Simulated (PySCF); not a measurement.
# How long does PBE0 take for C7H11OP?

C7H11OP (SMILES COc1cc(C)[pH]c1C) has 20 atoms, and is taken here as neutral and with spin multiplicity 1. An NMR calculation at the PBE0/pcSseg-1 level (215 basis functions) finished in 45 s in PySCF, on 1 thread of an Arm Neoverse V1.

Neighbour distances include: C–P 1.81 to 1.82 Å, C–O 1.35 to 1.40 Å, C–C 1.36 to 1.49 Å, P–H 1.43 Å. NMR calculations, computed with PySCF 2.14.0 (with in-house routines). Settings: pcSseg-1 (215 functions); density fitting. Each one ran with 1 thread of an Arm Neoverse V1.
- PBE0 (continuum solvent, dichloromethane): 45 s; mean C shielding 91.6 ppm, mean H shielding 27.89 ppm, HOMO–LUMO gap 4.88 eV
- ωB97X-D: 58 s; mean C shielding 91.1 ppm, mean H shielding 28.18 ppm, HOMO–LUMO gap 8.30 eV

No cost ratio is given, since the runs differ in settings.

Each time is the wall time of a single run on a shared host, where other jobs can slow it. The results hold for the settings shown, and need not be converged.
